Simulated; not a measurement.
The cost of calculations on BSnNH4

BSnNH4 (SMILES [BH]1[NH][SnH2]1) has 7 atoms, and is taken here as neutral and with spin multiplicity 1. A run at the CCSD(T)/def2-TZVPP level (168 basis functions) needed 43 s, on 2 threads of an Arm Neoverse V2. Every run below took under a minute.

Neighbour distances include: Sn–N 2.17 Å, B–Sn 2.25 Å, B–N 1.33 Å, Sn–H 1.72 Å. Single points, run with an electronic-structure code. Settings: core potential. Each one ran with 2 threads of an Arm Neoverse V2.

Method     Basis                       Energy (hartree)  Correlation energy (hartree)  HOMO–LUMO gap (eV)  Dipole (D)  Wall time  Notes
SVWN5      def2-TZVPP (168 functions)  −295.23357        –                             –                   –           1.0 s
revPBE-D4  def2-TZVPP (168 functions)  −296.35011        –                             3.63                –           1.6 s
B97M-V     def2-TZVPP (168 functions)  −296.31748        –                             3.85                –           7.5 s
r²SCAN-D4  def2-TZVPP (168 functions)  −296.34580        –                             3.99                0.76        4.0 s      also forces
HSE06-D4   def2-TZVPP (168 functions)  −296.21145        –                             4.54                –           2.4 s
PBE0-D4    def2-TZVPP (168 functions)  −296.21819        –                             5.29                –           2.2 s
ωB97X-V    def2-TZVPP (168 functions)  −296.26601        –                             9.27                –           6.5 s
PBE-QIDH   def2-TZVPP (168 functions)  −296.00290        –                             –                   –           4.2 s      6 frozen orbitals
MP2        def2-QZVPP (316 functions)  −295.69063        −0.87634                      –                   –           12 s       6 frozen orbitals
RPA@PBE    def2-TZVPP (168 functions)  −295.76464        −0.99802                      –                   –           4.8 s      6 frozen orbitals
CCSD(T)    def2-TZVPP (168 functions)  −295.49199        −0.68354                      –                   –           43 s       6 frozen orbitals

At the same numerical settings on the same kind of machine, PBE-QIDH/def2-TZVPP took about 4.2 times as long as SVWN5/def2-TZVPP, RPA@PBE/def2-TZVPP about 4.8 times and CCSD(T)/def2-TZVPP about 43 times. No ratio to SVWN5/def2-TZVPP is drawn for r²SCAN-D4/def2-TZVPP or MP2/def2-QZVPP, since the runs differ in settings.

The CCSD(T)/def2-TZVPP run was launched with:
    dft run in.yaml --threads 2 --pin off --events-out ev --progress --plain --max-ram 4352MiB

Times are wall-clock times, each measured once on a host shared with other jobs, which makes it rough. The times of the program are those of a development build of December 2026. Unless noted, its times include a search for a lower state from other starts. Results belong to these settings; their convergence is not shown here.
